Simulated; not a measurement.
# The cost of calculations on C4H5F3O2

C4H5F3O2 (SMILES OC1COC1C(F)(F)F) has 14 atoms, and is taken here as neutral and with spin multiplicity 1. A run at the CCSD(T)/def2-SVP level (151 basis functions) took 5.7 min, on 2 threads of an AMD EPYC (Zen 3).

Neighbour distances include: C–F 1.34 to 1.35 Å, C–O 1.39 to 1.44 Å, C–C 1.51 to 1.55 Å, O–H 0.97 Å. Single points, computed with an electronic-structure code. Each one ran with 2 threads of an AMD EPYC (Zen 3).

| Method | Basis | Energy (hartree) | Correlation energy (hartree) | HOMO–LUMO gap (eV) | Dipole (D) | Wall time | Notes |
| --- | --- | --- | --- | --- | --- | --- | --- |
| PBE0 | def2-SVPD (235 functions) | −604.34946 | – | 8.25 | 2.52 | 50 s | also forces |
| MP2 | def2-TZVPP (349 functions) | −604.50813 | −1.86029 | – | – | 77 s | 9 frozen orbitals |
| CCSD(T) | def2-SVP (151 functions) | −603.44564 | −1.53005 | – | – | 5.7 min | 9 frozen orbitals |

No ratio to PBE0/def2-SVPD is drawn for MP2/def2-TZVPP or CCSD(T)/def2-SVP, since the runs differ in settings.

Another geometry was used too. Neighbour distances include: C–F 1.33 to 1.35 Å, C–O 1.39 to 1.43 Å, C–C 1.52 to 1.55 Å, O–H 0.96 Å. Single point, run with an electronic-structure code. Settings: def2-SVP (151 functions); no search from other starts. r²SCAN-D4 took 8.1 s on 2 threads of an AMD EPYC (Zen 3). Result: energy −604.62897 hartree, HOMO–LUMO gap 7.15 eV.

The CCSD(T)/def2-SVP run was launched with `dft run input.yaml --threads 2 --pin off --max-ram 5220MiB --events-out events.jsonl --progress --plain --runs-dir runs`.

Times are wall-clock times, each measured once on a shared host, where other jobs can slow it. The program was a development build of December 2026, and later builds may differ in speed. Unless noted, its times include a search for a lower state from other starts. The results hold for the settings shown, and need not be converged.
